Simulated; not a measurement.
Sc2S at 2 levels of theory: results, times and hardware

The system is a crystal of composition Sc2S. A run at the r²SCAN level (12 atoms, 6×6×6 k mesh) took 83 s, on 1 thread of an Arm Neoverse N1. Every run below took under five minutes.

Cell: 12 atoms, space group Fd-3m, edges of 7.049 Å, angles of 60°, 20.64 Å³ per atom. Single points with forces and stress, computed with an electronic-structure code. Settings: no spin polarisation. Each one ran with 1 thread of an Arm Neoverse N1.

Method  Basis        k mesh  Gap (eV)  Pressure (GPa)  Largest force (eV/Å)  Wall time
PBE     PAW, 420 eV  4×4×4   0.02      0.0             0.003                 18 s
r²SCAN  PAW, 500 eV  6×6×6   none      −0.2            0.009                 83 s

No cost ratio is given, since the runs differ in settings.

The r²SCAN run was launched with:
    dft run input.yaml --threads 1 --pin off --max-ram 2560MiB --backend cpu --events-out ev --progress --plain --runs-dir out

Times are wall-clock times, each measured once on a shared host, where other jobs can slow it. The program was a development build of December 2026, and later builds may differ in speed. Gaps are read on the k mesh, which can miss the band edges. The results hold for the settings shown, and need not be converged.
